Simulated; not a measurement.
# What PBE and r²SCAN cost for NbCrF6

The system is a crystal of composition NbCrF6. A run at the r²SCAN level (8 atoms, 6×6×6 k mesh) needed 3.1 min, on 1 thread of an AMD EPYC 7R43 (Zen 3). Every run below took under five minutes.

Cell: 8 atoms, space group R-3, edges of 5.670 Å, angles of 56.1°, 14.65 Å³ per atom. Single points with forces, stress and populations, run with an electronic-structure code. Settings: a 6×6×6 k mesh; spin-polarised. Each run used 1 thread of an AMD EPYC 7R43 (Zen 3).

| Method | Basis | Gap (eV) | Pressure (GPa) | Largest force (eV/Å) | Net moment (μB) | Wall time | Notes |
| --- | --- | --- | --- | --- | --- | --- | --- |
| PBE | PAW, 420 eV | 0.04 | 0.0 | 0.003 | 5.00 | 4.7 min | also bands on a path, DOS, Bader charges and fields on a grid |
| r²SCAN | PAW, 500 eV | 0.12 | −3.1 | 0.275 | 5.00 | 3.1 min |  |

No cost ratio is given, since the runs differ in settings.

The r²SCAN run was launched with `dft run input.yaml --threads 1 --pin off --max-ram 2560MiB --backend cpu --events-out ev --progress --plain --runs-dir out`.

Times are wall-clock times, each measured once on a host shared with other jobs, which makes it rough. The times of the program are those of a development build of December 2026. With spin, its times can include a search for a lower state. Gaps are read on the k mesh, which can miss the band edges. Some runs may not have reached the lowest state. The results hold for the settings shown, and need not be converged.
